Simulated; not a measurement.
The cost of calculations on Rb3K5Cl8

The system is a periodic cell of composition Rb3K5Cl8. A run at the HSE06 level (64 atoms, 1×1×1 k mesh) finished in 29 s, on one NVIDIA GB300 GPU and 8 threads of an Arm Neoverse V2.

Cell: 64 atoms, space group P1, edges of 12.721 Å, angles of 90°, 32.16 Å³ per atom. Single point with forces, populations and analysis of states, run with an electronic-structure code. Settings: plane waves to 420 eV with PAW; a 1×1×1 k mesh; no spin polarisation. HSE06 took 29 s on one NVIDIA GB300 GPU and 8 threads of an Arm Neoverse V2. Result: gap 6.47 eV, largest force 0.016 eV/Å.

Starting cell: 64 atoms, space group P1, edges of 12.718 Å, angles of 90°, 32.14 Å³ per atom. Relaxation of the atoms and part of the cell, run with an electronic-structure code. Further output: populations. Settings: plane waves to 420 eV with PAW; a 1×1×1 shifted k mesh; no spin polarisation; symmetry off. PBEsol took 7.6 s on one NVIDIA GB300 GPU and 8 threads of an Arm Neoverse V2. Result: relaxed volume 32.16 Å³/atom, gap 5.44 eV.

The HSE06 run was launched with:
    dft run in.yaml --threads 8 --pin off --max-ram 118750MiB --runs-dir r --events-out ev --progress --plain --backend cuda --devices 0,

Each time is the wall time of a single run on a shared host, where other jobs can slow it. Other jobs may have used the GPU too. The times of the program are those of a development build of December 2026. Gaps are read on the k mesh, which can miss the band edges. Results belong to these settings; their convergence is not shown here.
